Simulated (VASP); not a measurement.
# How long does r²SCAN take for HfHCl3?

The system is a crystal of composition HfHCl3. A run at the r²SCAN level (10 atoms, 3×3×6 k mesh) took 12 min in VASP, with 1 MPI rank on an Intel Xeon.

Cell: 10 atoms, space group P6_3/m, edges of 10.419, 10.419 and 3.976 Å, angles of 90°, 90° and 120°, 37.38 Å³ per atom. Single points with forces and stress, run with VASP 6.6.1. Settings: a 3×3×6 k mesh; no spin polarisation.
- PBE (plane waves to 500 eV with PAW (Cl, H, Hf_pv)): 3.3 min with 1 MPI rank on an AMD EPYC (Zen 5); gap 3.38 eV, pressure −0.3 GPa, largest force 0.101 eV/Å
- r²SCAN (plane waves to 550 eV with PAW (Cl, H, Hf_pv)): 12 min with 1 MPI rank on an Intel Xeon; gap 3.86 eV, pressure −1.1 GPa, largest force 0.291 eV/Å

No cost ratio is given, since the runs differ in hardware and settings. The time of r²SCAN includes a first step with PBE, which took 3.0 min.

Each step of the r²SCAN run was launched with `mpirun -np 1 vasp_std > vasp.out`.

Each time is the wall time of a single run on a shared host, where other jobs can slow it. Gaps are read on the k mesh, which can miss the band edges. The results hold for the settings shown, and need not be converged.
